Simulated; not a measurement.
# What PBE and HSE06 cost for Ga22Al41GeN64

The system is a supercell of composition Ga22Al41GeN64 with a charge of −1 per cell. A relaxation of the atoms at the HSE06 level (128 atoms, 1×1×1 k mesh) took 20 min, on 16 threads of an Intel Xeon at 2.5 GHz (Skylake/Cascade Lake).

Starting cell: 128 atoms, edges of 12.556, 12.556 and 10.104 Å, angles of 90°, 90° and 120°, 10.78 Å³ per atom. Relaxations of the atoms, run with an electronic-structure code. Settings: plane waves to 420 eV with PAW; a 1×1×1 k mesh; no spin polarisation.
- PBE: 7.4 min on 8 threads of an Intel Xeon at 2.3 GHz; gap 1.31 eV
- HSE06: 20 min on 16 threads of an Intel Xeon at 2.5 GHz (Skylake/Cascade Lake); gap 2.20 eV

No ratio is drawn from the two times, since the runs differ in hardware. The gap is 0.89 eV wider with HSE06 than with PBE. At one k point in this cell, the results of HSE06 may be off.

The HSE06 run was launched with `dft run input.yaml --threads 16 --pin off --max-ram 57344MiB --backend cpu --events-out ev --progress --plain --runs-dir out`.

Times are wall-clock times, each measured once on a host shared with other jobs, which makes it rough. The program was a development build of December 2026, and later builds may differ in speed. Gaps lie between the cell's highest filled and lowest empty level on the k mesh. Results belong to these settings; their convergence is not shown here.
